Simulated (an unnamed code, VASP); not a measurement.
# How long does r²SCAN take for ZrRe?

The system is a crystal of composition ZrRe. A relaxation of cell and atoms at the r²SCAN level (2 atoms, 12×12×12 k mesh) finished in 5.5 min in VASP, with 1 MPI rank on an Intel Xeon 6975P-C (Granite Rapids).

Starting cell: 2 atoms, space group Pm-3m, edges of 3.323 Å, angles of 90°, 18.34 Å³ per atom. Relaxation of cell and atoms, computed with VASP 6.6.1. Settings: plane waves to 660 eV with PAW (Re, Zr_sv); a 12×12×12 k mesh; no spin polarisation. r²SCAN took 5.5 min with 1 MPI rank on an Intel Xeon 6975P-C (Granite Rapids). Result: relaxed volume 17.82 Å³/atom, no gap.

The time of r²SCAN includes a first relaxation with PBE, which took 48 s.

Starting cell: 2 atoms, space group Pm-3m, edges of 3.296 Å, angles of 90°, 17.91 Å³ per atom. Relaxation of cell and atoms, run with the unnamed code. Settings: plane waves to 420 eV with PAW; a 12×12×12 k mesh; no spin polarisation. PBEsol result: relaxed volume 17.39 Å³/atom, no gap.

Each step of the r²SCAN run was launched with `mpirun -np 1 vasp_std > vasp.out`.

Times are wall-clock times, each measured once on a shared host, where other jobs can slow it. The results hold for the settings shown, and need not be converged.
